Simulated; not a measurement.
# C24H10N8S8: results and run times by method

C24H10N8S8 (SMILES c1csc(-c2cnc(-c3cnc(-c4cnc(-c5cnc(-c6cnc(-c7cnc(-c8cncs8)s7)s6)s5)s4)s3)s2)n1) has 50 atoms, and is taken here as neutral and with spin multiplicity 3, which need not be its ground state. A run at the PBE0-D4/def2-SVP level (642 basis functions) finished in 31 s, on one NVIDIA H100 GPU and 2 threads of an AMD EPYC 7R13 (Zen 3). Every run below took under a minute.

Neighbour distances: C–S 1.73 to 1.77 Å, C–N 1.31 to 1.36 Å, C–C 1.38 to 1.45 Å, C–H 1.10 Å. Single points, run with an electronic-structure code. Settings: def2-SVP (642 functions); unrestricted; no search from other starts; density fitting. Each run used one NVIDIA H100 GPU and 2 threads of an AMD EPYC 7R13 (Zen 3).
- PBE-D4 (started from an earlier run): 20 s; energy −4539.29202 hartree
- PBE0-D4: 31 s; energy −4539.51586 hartree

No ratio is drawn from the two times, since the runs differ in settings.

The PBE0-D4 run was launched with `dft run in.yaml --threads 2 --pin off --events-out ev --progress --plain --max-ram 32768MiB --backend cuda --devices 0, --max-vram 18GiB`.

Each time is the wall time of a single run on a shared host, where other jobs can slow it. Other jobs may have used the GPU too. The times of the program are those of a development build of December 2026. The results hold for the settings shown, and need not be converged.
